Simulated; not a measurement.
# Timings for Ag4F4: PBE, RPA@PBE and more

Ag4F4 has 8 atoms, and is taken here as neutral and with spin multiplicity 1. A run at the RPA@PBE/def2-TZVP level (284 basis functions) needed 36 s, on 4 threads of an Arm Neoverse N1, building on an earlier run. Every run below took under a minute.

Neighbour distances: Ag–Ag 3.13 to 3.14 Å, Ag–F 2.30 Å. Single points, computed with an electronic-structure code. Settings: def2-TZVP (284 functions); no search from other starts; core potential; started from an earlier run. Each run used 4 threads of an Arm Neoverse N1.

| Method | Energy (hartree) | Correlation energy (hartree) | HOMO–LUMO gap (eV) | Wall time | Notes |
| --- | --- | --- | --- | --- | --- |
| PBE-D4 | −987.31907 | – | 2.23 | 11 s | also forces |
| r²SCAN-D4 | −987.69076 | – | 2.73 | 21 s |  |
| B3LYP-D4 | −987.86994 | – | 4.28 | 18 s |  |
| PBE0-D4 | −987.24079 | – | 4.90 | 20 s |  |
| ωB97M-V | −987.31074 | – | 9.13 | 51 s |  |
| PBE-QIDH | −986.70063 | – | – | 33 s | 4 frozen orbitals |
| MP2 | −985.47248 | −2.92864 | – | 22 s | 4 frozen orbitals |
| RPA@PBE | −986.36748 | −4.00988 | – | 36 s | 4 frozen orbitals |

No ratio to PBE-D4 is drawn for the higher levels, since the runs differ in settings.

The RPA@PBE run was launched with `dft run in.yaml --threads 4 --pin off --events-out ev --progress --plain --max-ram 8704MiB`.

Times are wall-clock times, each measured once on a shared host, where other jobs can slow it. The program was a development build of December 2026, and later builds may differ in speed. Results belong to these settings; their convergence is not shown here.
